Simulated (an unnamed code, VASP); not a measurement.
# Ga4B4As4N4 at 3 levels of theory: results, times and hardware

The system is an interface cell of composition Ga4B4As4N4. A run at the HSE06 level (16 atoms, 6×4×2 k mesh) finished in 2.9 min in the unnamed code, on 4 threads of an Intel Xeon Platinum 8259CL (Cascade Lake).

Cell: 16 atoms, edges of 3.401, 4.809 and 13.093 Å, angles of 90°. Single points, computed with the unnamed code. Settings: no spin polarisation. Each one ran with 4 threads of an Intel Xeon Platinum 8259CL (Cascade Lake).
- r²SCAN (plane waves to 500 eV with PAW (an earlier set); 8×6×2 mesh; also forces): 37 s; gap 0.39 eV, largest force 0.178 eV/Å
- HSE06 (plane waves to 420 eV with PAW (an earlier set); 6×4×2 mesh): 2.9 min; gap 0.90 eV

No cost ratio is given, since the runs differ in settings.

The cell is the same as above. Single points with forces and stress, computed with VASP 6.6.1. Settings: an 8×6×2 k mesh; no spin polarisation. Each run used 1 MPI rank on an Intel Xeon (Emerald Rapids).
- PBE (plane waves to 520 eV with PAW (As, B, Ga_d, N); also fields on a grid): gap 0.25 eV, largest force 0.018 eV/Å
- r²SCAN (plane waves to 580 eV with PAW (As, B, Ga_d, N)): gap 0.40 eV, largest force 0.188 eV/Å

The HSE06 run was launched with `dft run input.yaml --threads 4 --pin off --max-ram 10240MiB --backend cpu --events-out ev --progress --plain --runs-dir out`.

Each time is the wall time of a single run on a shared host, where other jobs can slow it. The times of the unnamed code are those of a development build of December 2026. Gaps lie between the cell's highest filled and lowest empty level on the k mesh. The results hold for the settings shown, and need not be converged.
